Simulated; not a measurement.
# How long does r²SCAN take for CCuFS?

CCuFS (SMILES [F][Cu-][C]=S) has 4 atoms, and is taken here with a charge of −1 and with spin multiplicity 2. A run at the r²SCAN-D4/def2-SVPD level (104 basis functions) took 41 s, on 2 threads of an Arm Neoverse V1. Every run below took under a minute.

Neighbour distances: Cu–F 1.72 Å, Cu–C 1.79 Å, C–S 1.60 Å. Single points, run with an electronic-structure code. Settings: unrestricted. Each run used 2 threads of an Arm Neoverse V1.
- r²SCAN-D4 (def2-SVPD, 104 functions; no search from other starts): 41 s; energy −2176.17794 hartree
- HF (STO-3G, 37 functions): 32 s; energy −2148.95468 hartree

No cost ratio is given, since the runs differ in settings. ⟨S²⟩ of the unrestricted determinant reaches 2.90, against 0.75 for a pure spin state.

The r²SCAN-D4/def2-SVPD run was launched with `dft run input.yaml --threads 2 --pin off --max-ram 4350MiB --events-out events.jsonl --progress --plain --runs-dir runs`.

Times are wall-clock times, each measured once on a host shared with other jobs, which makes it rough. The times of the program are those of a development build of December 2026. Unless noted, its times include a search for a lower state from other starts. Results belong to these settings; their convergence is not shown here.
